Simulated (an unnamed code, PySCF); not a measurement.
# C3HN3O at 4 levels of theory: results, times and hardware

C3HN3O (SMILES N#Cc1ncno1) has 8 atoms, and is taken here as neutral and with spin multiplicity 1. A run at the CCSD(T)/def2-SVP level (103 basis functions) took 9.6 s in the unnamed code, on 2 threads of an Intel Xeon at 2.7 GHz.

Neighbour distances include: N–O 1.38 Å, C–O 1.35 Å, C–N 1.16 to 1.37 Å, C–C 1.42 Å. Single points, computed with the unnamed code. Hardware for each run: 2 threads of an Intel Xeon at 2.7 GHz.
- MP2 (def2-TZVPP, 231 functions; 7 frozen orbitals): 5.7 s; energy −353.71089 hartree, correlation energy −1.26730 hartree
- CCSD(T) (def2-SVP, 103 functions; 7 frozen orbitals): 9.6 s; energy −353.12011 hartree, correlation energy −1.09409 hartree

No cost ratio is given, since the runs differ in settings.

Another geometry was used too. Neighbour distances include: N–O 1.34 Å, C–O 1.34 Å, C–N 1.14 to 1.35 Å, C–C 1.41 Å. TDDFT calculation with polarisability and fields on a grid, run with PySCF 2.14.0 (with in-house routines). Settings: def2-SVPD (151 functions); density fitting; PBE0 (6 singlets and 2 triplets). Result: lowest singlet excitation 5.20 eV, HOMO–LUMO gap 6.57 eV.

Neighbour distances include: N–O 1.34 Å, C–O 1.34 Å, C–N 1.14 to 1.35 Å, C–C 1.41 Å. Single point, computed with the unnamed code. Settings: def2-SVP (103 functions); no search from other starts. r²SCAN-D4 took 1.7 s on 2 threads of an Intel Xeon at 2.7 GHz. Result: energy −353.85879 hartree.

The CCSD(T)/def2-SVP run was launched with `dft run input.yaml --threads 2 --pin off --max-ram 4350MiB --events-out events.jsonl --progress --plain --runs-dir runs`.

Times are wall-clock times, each measured once on a host shared with other jobs, which makes it rough. The times of the unnamed code are those of a development build of December 2026. Unless noted, its times include a search for a lower state from other starts. The results hold for the settings shown, and need not be converged.
